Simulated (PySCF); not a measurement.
# Timings for C7H18PSi: ωB97X-D and PBE0

C7H18PSi (SMILES CC[PH+]1CCC([SiH3])C1C) has 27 atoms, and is taken here with a charge of +1 and with spin multiplicity 1. An NMR calculation at the PBE0/pcSseg-1 level (257 basis functions) finished in 96 s in PySCF, on 1 thread of an Intel Xeon Platinum 8259CL (Cascade Lake). Every run below took under five minutes.

Neighbour distances include: C–P 1.81 to 1.84 Å, Si–C 1.92 Å, C–C 1.52 to 1.54 Å, P–H 1.41 Å. NMR calculations, run with PySCF 2.14.0 (with in-house routines). Settings: pcSseg-1 (257 functions); density fitting. Each one ran with 1 thread of an Intel Xeon Platinum 8259CL (Cascade Lake).
- PBE0 (continuum solvent, water): 96 s; mean C shielding 162.2 ppm, mean H shielding 28.90 ppm, HOMO–LUMO gap 8.79 eV
- ωB97X-D: 2.3 min; mean C shielding 162.2 ppm, mean H shielding 29.05 ppm, HOMO–LUMO gap 11.98 eV

No cost ratio is given, since the runs differ in settings.

Times are wall-clock times, each measured once on a host shared with other jobs, which makes it rough. The results hold for the settings shown, and need not be converged.
